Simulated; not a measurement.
# How long does HSE06 take for Ga3Al5O12?

The system is a periodic cell of composition Ga3Al5O12. A run at the HSE06 level (120 atoms, 1×1×1 k mesh) took 64 s, on one NVIDIA H100 GPU and 4 threads of an AMD EPYC 7R13 (Zen 3). Every run below took under five minutes.

Cell: 120 atoms, space group P1, edges of 11.998, 8.915 and 11.402 Å, angles of 90°, 103.9° and 90°, 9.86 Å³ per atom. Single point with forces, populations, fields on a grid and analysis of states, run with an electronic-structure code. Settings: plane waves to 420 eV with PAW; a 1×1×1 k mesh; no spin polarisation. HSE06 took 64 s on one NVIDIA H100 GPU and 4 threads of an AMD EPYC 7R13 (Zen 3). Result: gap 5.39 eV, largest force 0.229 eV/Å.

Starting cell: 120 atoms, space group P1, edges of 11.989, 8.903 and 11.403 Å, angles of 90°, 103.9° and 90°, 9.85 Å³ per atom. Relaxation of the atoms and part of the cell, run with an electronic-structure code. Further output: populations. Settings: plane waves to 420 eV with PAW; a 1×1×1 shifted k mesh; no spin polarisation; symmetry off. PBEsol took 15 s on one NVIDIA H100 GPU and 4 threads of an AMD EPYC 7R13 (Zen 3). Result: relaxed volume 9.86 Å³/atom, gap 4.23 eV.

The HSE06 run was launched with `dft run in.yaml --threads 4 --pin off --max-ram 42750MiB --runs-dir r --events-out ev --progress --plain --backend cuda --devices 0, --max-vram 37GiB`.

Each time is the wall time of a single run on a shared host, where other jobs can slow it. Other jobs may have used the GPU too. The times of the program are those of a development build of December 2026. Gaps are read on the k mesh, which can miss the band edges. The 1×1×1 mesh is coarse, and a denser one would cost more. The results hold for the settings shown, and need not be converged.
